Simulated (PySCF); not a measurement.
What ωB97X and PBE0 cost for C6H12B2N

C6H12B2N (SMILES C[BH-](C)N1BC=CC=C1) has 21 atoms, and is taken here with a charge of −1 and with spin multiplicity 1. An NMR calculation at the PBE0/pcSseg-1 level (213 basis functions) finished in 37 s in PySCF, on 1 thread of an Arm Neoverse V1.

Neighbour distances include: C–N 1.34 Å, B–N 1.44 to 1.60 Å, C–C 1.38 to 1.41 Å, B–C 1.52 to 1.64 Å. NMR calculation, computed with PySCF 2.14.0 (with in-house routines). Settings: pcSseg-1 (213 functions); density fitting. PBE0 took 37 s on 1 thread of an Arm Neoverse V1. Result: mean C shielding 90.4 ppm, mean H shielding 28.44 ppm, HOMO–LUMO gap 5.67 eV.

The geometry is the same as above. Single point, computed with PySCF 2.14.0 (with in-house routines). Settings: ma-def2-SVP (222 functions); density fitting; continuum solvent, dichloromethane. ωB97X-D3(BJ) took 24 s on 1 thread of an Arm Neoverse V1. Result: energy −340.45387 hartree, HOMO–LUMO gap 9.26 eV.

Times are wall-clock times, each measured once on a host shared with other jobs, which makes it rough. Results belong to these settings; their convergence is not shown here.
